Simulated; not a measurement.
# What PBE and B2PLYP cost for C6H5FO

C6H5FO has 13 atoms, and is taken here with a charge of +1 and with spin multiplicity 2. A run at the B2PLYP/def2-TZVPP level took 12 s, on 4 threads of an AMD EPYC 9R45 (Zen 5). Every run below took under a minute.

Neighbour distances include: C–F 1.31 Å, C–O 1.30 Å, C–C 1.36 to 1.44 Å, O–H 0.97 Å. Single points, computed with an electronic-structure code. Settings: def2-TZVPP; unrestricted. Hardware for each run: 4 threads of an AMD EPYC 9R45 (Zen 5).

| Method | Energy (hartree) | Wall time | Notes |
| --- | --- | --- | --- |
| LDA | −403.27692 | 2.0 s |  |
| PBE-D4 | −406.11116 | 3.6 s |  |
| r²SCAN-D4 | −406.36046 | 7.4 s |  |
| B3LYP-D4 | −406.58491 | 6.8 s |  |
| PBE0-D4 | −406.12326 | 6.7 s |  |
| ωB97M-V | −406.42875 | 19 s |  |
| B2PLYP | −406.25631 | 12 s | 8 frozen orbitals |

No ratio to PBE-D4 is drawn for the higher levels, because of searches for a lower state.

The B2PLYP run was launched with `dft run input.yaml --threads 4 --pin off --max-ram 10240MiB --backend cpu --events-out ev --progress --plain --runs-dir out`.

Each time is the wall time of a single run on a shared host, where other jobs can slow it. The program was a development build of December 2026, and later builds may differ in speed. Unless noted, its times include a search for a lower state from other starts. The results hold for the settings shown, and need not be converged.
